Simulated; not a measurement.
The cost of calculations on AlSiNH6Te

AlSiNH6Te (SMILES [NH2][AlH][SiH2][TeH]) has 10 atoms, and is taken here as neutral and with spin multiplicity 1. A run at the CCSD(T)/def2-TZVPP level (249 basis functions) finished in 42 s, on 4 threads of an Intel Xeon 6975P-C (Granite Rapids). Every run below took under a minute.

Neighbour distances include: Si–Te 2.52 Å, Al–Si 2.43 Å, Al–N 1.77 Å, Te–H 1.66 Å. Single points, computed with an electronic-structure code. Settings: core potential. Each one ran with 4 threads of an Intel Xeon 6975P-C (Granite Rapids).

Method     Basis                       Energy (hartree)  Correlation energy (hartree)  HOMO–LUMO gap (eV)  Dipole (D)  Wall time  Notes
PBE-D4     def2-TZVPP (249 functions)  −858.04038        –                             3.31                1.93        1.4 s      also forces
r²SCAN-D4  def2-TZVPP (249 functions)  −858.42191        –                             3.74                1.99        2.5 s      also forces
PBE0-D4    def2-TZVPP (249 functions)  −858.11606        –                             5.01                –           1.7 s
ωB97M-V    def2-TZVPP (249 functions)  −858.29752        –                             8.65                2.14        6.0 s      also forces
ωB97X-V    def2-TZVPP (249 functions)  −858.28065        –                             9.01                –           4.1 s
B2PLYP     def2-TZVPP (249 functions)  −857.93727        –                             –                   –           3.1 s      15 frozen orbitals
MP2        def2-QZVPP (459 functions)  −856.99158        −1.07919                      –                   –           12 s       15 frozen orbitals
CCSD(T)    def2-TZVPP (249 functions)  −856.82709        −0.93534                      –                   –           42 s       15 frozen orbitals

With matching settings and hardware, r²SCAN-D4/def2-TZVPP took about 1.8 times as long as PBE-D4/def2-TZVPP, and ωB97M-V/def2-TZVPP about 4.3 times. No ratio to PBE-D4/def2-TZVPP is drawn for the other higher levels, since the runs differ in settings.

The CCSD(T)/def2-TZVPP run was launched with:
    dft run in.yaml --threads 4 --pin off --events-out ev --progress --plain --max-ram 10444MiB

Each time is the wall time of a single run on a shared host, where other jobs can slow it. The times of the program are those of a development build of December 2026. Unless noted, its times include a search for a lower state from other starts. The results hold for the settings shown, and need not be converged.
